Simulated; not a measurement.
# The cost of calculations on TiH2SOClF

TiH2SOClF (SMILES [OH][Ti]([F])([SH])[Cl]) has 7 atoms, and is taken here as neutral and with spin multiplicity 1. A run at the CCSD(T)/def2-TZVPP level (238 basis functions) needed 4.3 min, on 4 threads of an Arm Neoverse V2. Every run below took under five minutes.

Neighbour distances include: Ti–Cl 2.20 Å, Ti–S 2.28 Å, Ti–F 1.74 Å, Ti–O 1.76 Å. Single points, computed with an electronic-structure code. Each run used 4 threads of an Arm Neoverse V2.

| Method | Basis | Energy (hartree) | Correlation energy (hartree) | HOMO–LUMO gap (eV) | Dipole (D) | Wall time | Notes |
| --- | --- | --- | --- | --- | --- | --- | --- |
| LDA | def2-TZVPP (238 functions) | −1878.44623 | – | 2.99 | – | 1.7 s |  |
| revPBE-D4 | def2-TZVPP (238 functions) | −1884.20343 | – | 3.09 | – | 3.0 s |  |
| B97M-V | def2-TZVPP (238 functions) | −1884.00086 | – | 3.47 | – | 12 s |  |
| r²SCAN-D4 | def2-TZVPP (238 functions) | −1884.34162 | – | 3.40 | 3.10 | 8.0 s | also forces |
| HSE06-D4 | def2-TZVPP (238 functions) | −1883.79030 | – | 4.42 | – | 5.5 s |  |
| LC-ωPBE | def2-TZVPP (238 functions) | −1883.95292 | – | 9.96 | – | 3.8 s |  |
| PBE0-D4 | def2-TZVPP (238 functions) | −1883.82095 | – | 5.20 | – | 4.5 s |  |
| PBE-QIDH | def2-TZVPP (238 functions) | −1883.50828 | – | – | – | 8.5 s | 17 frozen orbitals |
| MP2 | def2-QZVPP (407 functions) | −1882.69296 | −1.41104 | – | – | 20 s | 17 frozen orbitals |
| RPA@PBE | def2-TZVPP (238 functions) | −1883.13608 | −2.02505 | – | – | 7.0 s | 17 frozen orbitals |
| CCSD(T) | def2-TZVPP (238 functions) | −1882.62072 | −1.38602 | – | – | 4.3 min | 17 frozen orbitals |

At the same numerical settings on the same kind of machine, PBE-QIDH/def2-TZVPP took about 5.0 times as long as LDA/def2-TZVPP, RPA@PBE/def2-TZVPP about 4.1 times and CCSD(T)/def2-TZVPP about 150 times. No ratio to LDA/def2-TZVPP is drawn for r²SCAN-D4/def2-TZVPP or MP2/def2-QZVPP, since the runs differ in settings.

Another geometry was used too. Neighbour distances include: Ti–Cl 2.20 Å, Ti–S 2.28 Å, Ti–F 1.75 Å, Ti–O 1.75 Å. Single points, computed with an electronic-structure code.

| Method | Basis | Energy (hartree) | Correlation energy (hartree) | HOMO–LUMO gap (eV) | Dipole (D) | Wall time | Hardware | Notes |
| --- | --- | --- | --- | --- | --- | --- | --- | --- |
| PBE-D4 | def2-TZVPP (238 functions) | −1883.76106 | – | 3.11 | 2.06 | 4.8 s | 2 threads, AMD EPYC 7R13 (Zen 3) | also forces |
| MP2 | def2-QZVPP (407 functions) | −1882.69428 | −1.41133 | – | – | 4.6 s | 1 × NVIDIA H100 + 2 threads, AMD EPYC 7R13 (Zen 3) | 17 frozen orbitals |
| CCSD(T) | def2-TZVPP (238 functions) | −1882.62182 | −1.38609 | – | – | 6.5 s | 1 × NVIDIA H100 + 2 threads, AMD EPYC 7R13 (Zen 3) | 17 frozen orbitals |

No ratio to PBE-D4/def2-TZVPP is drawn for MP2/def2-QZVPP or CCSD(T)/def2-TZVPP, since the runs differ in hardware and settings. A busy host probably lengthened the run of CCSD(T)/def2-TZVPP.

Neighbour distances at the start include: Ti–Cl 2.13 Å, Ti–S 2.31 Å, Ti–F 1.71 Å, Ti–O 1.67 Å. Geometry optimisation, computed with an electronic-structure code. Settings: def2-TZVP (193 functions). PBE0-D4 took 47 s on one NVIDIA H100 GPU and 2 threads of an AMD EPYC 7R13 (Zen 3). Result: energy −1883.81625 hartree, dipole 2.08 D.

The CCSD(T)/def2-TZVPP (CPU) run was launched with `dft run in.yaml --threads 4 --pin off --events-out ev --progress --plain --max-ram 10444MiB`.

Each time is the wall time of a single run on a shared host, where other jobs can slow it. Other jobs may have used the GPU too. The program was a development build of December 2026, and later builds may differ in speed. Unless noted, its times include a search for a lower state from other starts. The results hold for the settings shown, and need not be converged.
